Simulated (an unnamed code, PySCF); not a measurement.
# How long does CCSD(T) take for C2H8GeOSi2?

C2H8GeOSi2 (SMILES [SiH3]O[SiH2]C#[C][GeH3]) has 14 atoms, and is taken here as neutral and with spin multiplicity 1. A run at the CCSD(T)/def2-SVP level (150 basis functions) took 28 s in the unnamed code, on 4 threads of an Arm Neoverse V1.

Neighbour distances include: Ge–C 1.90 Å, Si–O 1.66 Å, Si–C 1.84 Å, C–C 1.23 Å. Single points, run with the unnamed code. Each run used 4 threads of an Arm Neoverse V1.

| Method | Basis | Energy (hartree) | Correlation energy (hartree) | Wall time | Notes |
| --- | --- | --- | --- | --- | --- |
| MP2 | def2-TZVPP (337 functions) | −2809.66123 | −1.03828 | 9.6 s | 22 frozen orbitals |
| CCSD(T) | def2-SVP (150 functions) | −2808.90198 | −0.94199 | 28 s | 22 frozen orbitals |

No ratio is drawn from the two times, since the runs differ in settings.

Another geometry was used too. Neighbour distances include: Ge–C 1.89 Å, Si–O 1.62 Å, Si–C 1.86 Å, C–C 1.21 Å. TDDFT calculation with polarisability and fields on a grid, computed with PySCF 2.14.0 (with in-house routines). Settings: def2-SVPD (213 functions); density fitting; PBE0 (6 singlets and 2 triplets). Result: lowest singlet excitation 5.59 eV, HOMO–LUMO gap 7.32 eV.

Neighbour distances include: Ge–C 1.89 Å, Si–O 1.62 Å, Si–C 1.86 Å, C–C 1.21 Å. Single point, run with the unnamed code. Settings: def2-SVP (150 functions); no search from other starts. r²SCAN-D4 took 2.0 s on 4 threads of an Arm Neoverse V1. Result: energy −2811.53318 hartree.

The CCSD(T)/def2-SVP run was launched with `dft run input.yaml --threads 4 --pin off --max-ram 7830MiB --events-out events.jsonl --progress --plain --runs-dir runs`.

Each time is the wall time of a single run on a host shared with other jobs, which makes it rough. The unnamed code was a development build of December 2026, and later builds may differ in speed. Unless noted, its times include a search for a lower state from other starts. The results hold for the settings shown, and need not be converged.
